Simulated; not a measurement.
# How long does CCSD(T) take for CH3F2InO?

CH3F2InO (SMILES [OH][In]([F])[CH2]F) has 8 atoms, and is taken here as neutral and with spin multiplicity 1. A run at the CCSD(T)/def2-TZVPP level (216 basis functions) took 2.2 min, on 4 threads of an Intel Xeon Platinum 8375C (Ice Lake). Every run below took under five minutes.

Neighbour distances include: In–F 1.95 Å, In–O 1.97 Å, In–C 2.16 Å, C–F 1.38 Å. Single points, run with an electronic-structure code. Settings: core potential. Each one ran with 4 threads of an Intel Xeon Platinum 8375C (Ice Lake).

| Method | Basis | Energy (hartree) | Correlation energy (hartree) | HOMO–LUMO gap (eV) | Dipole (D) | Wall time | Notes |
| --- | --- | --- | --- | --- | --- | --- | --- |
| PBE-D4 | def2-TZVPP (216 functions) | −504.81576 | – | 4.46 | 3.34 | 2.5 s | also forces |
| r²SCAN-D4 | def2-TZVPP (216 functions) | −505.05642 | – | 5.00 | 3.40 | 4.1 s | also forces |
| B3LYP-D4 | def2-TZVPP (216 functions) | −505.20320 | – | 6.17 | 3.41 | 4.5 s | also forces |
| PBE0-D4 | def2-TZVPP (216 functions) | −504.80913 | – | 6.74 | – | 2.5 s |  |
| ωB97X-V | def2-TZVPP (216 functions) | −504.99919 | – | 11.09 | – | 6.5 s |  |
| B2PLYP | def2-TZVPP (216 functions) | −504.72522 | – | – | – | 5.5 s | 8 frozen orbitals |
| MP2 | def2-QZVPP (400 functions) | −504.21199 | −1.47034 | – | – | 16 s | 8 frozen orbitals |
| CCSD(T) | def2-TZVPP (216 functions) | −503.96770 | −1.24283 | – | – | 2.2 min | 8 frozen orbitals |

At the same numerical settings on the same kind of machine, r²SCAN-D4/def2-TZVPP took about 1.6 times as long as PBE-D4/def2-TZVPP, and B3LYP-D4/def2-TZVPP about 1.8 times. No ratio to PBE-D4/def2-TZVPP is drawn for the other higher levels, since the runs differ in settings.

The CCSD(T)/def2-TZVPP run was launched with `dft run in.yaml --threads 4 --pin off --events-out ev --progress --plain --max-ram 10444MiB`.

Each time is the wall time of a single run on a shared host, where other jobs can slow it. The times of the program are those of a development build of December 2026. Unless noted, its times include a search for a lower state from other starts. Results belong to these settings; their convergence is not shown here.
